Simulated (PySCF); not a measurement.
The cost of calculations on SmH2OF3

SmH2OF3 has 7 atoms, and is taken here with a charge of −1 and with spin multiplicity 1. A run at the B3LYP level (97 basis functions) finished in 4.8 s in PySCF, on 2 threads of an Arm Neoverse V2, building on an earlier run. Every run below took under ten seconds.

Neighbour distances: Sm–F 2.22 to 2.36 Å, Sm–O 2.73 Å, Sm–H 2.51 Å, O–H 0.96 to 1.03 Å. Single points with forces, computed with PySCF 2.14.0. Settings: Sm lcecp-0-SVP with ECP52, F def2-SVP, O def2-SVP, H def2-SVP (97 functions); density fitting; 6 f electrons in the core, outside the multiplicity; started from an earlier run. Each run used 2 threads of an Arm Neoverse V2.

Method  Energy (hartree)  HOMO–LUMO gap (eV)  Wall time
M06-L   −404.74238        5.03                8.4 s
B3LYP   −404.79931        6.00                4.8 s

No ratio is drawn from the two times, because of a start from an earlier run.

The B3LYP run was launched with:
    OMP_NUM_THREADS=2 python run.py

Times are wall-clock times, each measured once on a shared host, where other jobs can slow it. The results hold for the settings shown, and need not be converged.
